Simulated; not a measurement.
# The cost of calculations on C4H6O2

C4H6O2 (SMILES CC(=O)C=CO) has 12 atoms, and is taken here as neutral and with spin multiplicity 1. A run at the CCSD(T)/def2-TZVPP level (270 basis functions) finished in 72 s, on 4 threads of an AMD EPYC 9R45 (Zen 5).

Neighbour distances: C–O 1.24 to 1.31 Å, C–C 1.36 to 1.50 Å, O–H 1.01 Å, C–H 1.08 to 1.09 Å. Single points, run with an electronic-structure code. Each one ran with 4 threads of an AMD EPYC 9R45 (Zen 5).

| Method | Basis | Energy (hartree) | Correlation energy (hartree) | HOMO–LUMO gap (eV) | Dipole (D) | Wall time | Notes |
| --- | --- | --- | --- | --- | --- | --- | --- |
| BLYP-D4 | def2-TZVPP (270 functions) | −306.53580 | – | 3.73 | – | 0.90 s |  |
| revPBE-D4 | def2-TZVPP (270 functions) | −306.54662 | – | 3.71 | – | 0.90 s |  |
| B97M-V | def2-TZVPP (270 functions) | −306.56573 | – | 4.24 | – | 2.9 s |  |
| r²SCAN-D4 | def2-TZVPP (270 functions) | −306.44354 | – | 4.14 | 2.79 | 1.6 s | also forces |
| BHLYP-D4 | def2-TZVPP (270 functions) | −306.43748 | – | 7.95 | – | 1.2 s |  |
| HSE06-D4 | def2-TZVPP (270 functions) | −306.24744 | – | 5.06 | – | 1.4 s |  |
| PBE0-D4 | def2-TZVPP (270 functions) | −306.26356 | – | 5.84 | – | 1.2 s |  |
| PBE-QIDH | def2-TZVPP (270 functions) | −306.20624 | – | – | – | 2.4 s | 6 frozen orbitals |
| MP2 | def2-QZVPP (522 functions) | −306.01734 | −1.19928 | – | – | 10 s | 6 frozen orbitals |
| RPA@PBE | def2-TZVPP (270 functions) | −306.50406 | −1.77093 | – | – | 2.4 s | 6 frozen orbitals |
| CCSD(T) | def2-TZVPP (270 functions) | −306.00145 | −1.19706 | – | – | 72 s | 6 frozen orbitals |

At the same numerical settings on the same kind of machine, PBE-QIDH/def2-TZVPP took about 0.82 times as long as B97M-V/def2-TZVPP, RPA@PBE/def2-TZVPP about 0.82 times and CCSD(T)/def2-TZVPP about 25 times. A ratio under one can come from fewer iterations or a quieter host. No ratio to B97M-V/def2-TZVPP is drawn for MP2/def2-QZVPP, since the runs differ in settings.

The CCSD(T)/def2-TZVPP run was launched with `dft run in.yaml --threads 4 --pin off --events-out ev --progress --plain --max-ram 10444MiB`.

Times are wall-clock times, each measured once on a shared host, where other jobs can slow it. The times of the program are those of a development build of December 2026. Unless noted, its times include a search for a lower state from other starts. The results hold for the settings shown, and need not be converged.
